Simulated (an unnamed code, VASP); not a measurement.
The cost of calculations on Cd2P3Br

The system is a crystal of composition Cd2P3Br. A relaxation of cell and atoms at the r²SCAN+rVV10 level (6 atoms, 12×12×2 k mesh) took 48 min in VASP, with 1 MPI rank on an Intel Xeon.

Starting cell: 6 atoms, space group P-3m1, edges of 3.703, 3.703 and 9.872 Å, angles of 90°, 90° and 120°, 19.54 Å³ per atom. Relaxation of cell and atoms, computed with VASP 6.6.1. Settings: plane waves to 550 eV with PAW (Br, Cd, P); a 12×12×2 k mesh; no spin polarisation. r²SCAN+rVV10 took 48 min with 1 MPI rank on an Intel Xeon. Result: relaxed volume 20.02 Å³/atom, no gap.

The time of r²SCAN+rVV10 includes a first relaxation with PBE, which took 5.5 min.

Starting cell: 6 atoms, space group P-3m1, edges of 4.504, 4.504 and 7.909 Å, angles of 90°, 90° and 120°, 23.16 Å³ per atom. Relaxation of cell and atoms, run with the unnamed code. Settings: plane waves to 420 eV with PAW; a 6×6×4 k mesh; no spin polarisation; PBEsol. Result: relaxed volume 19.54 Å³/atom, no gap.

Each step of the r²SCAN+rVV10 run was launched with:
    mpirun -np 1 vasp_std > vasp.out

Times are wall-clock times, each measured once on a shared host, where other jobs can slow it. The results hold for the settings shown, and need not be converged.
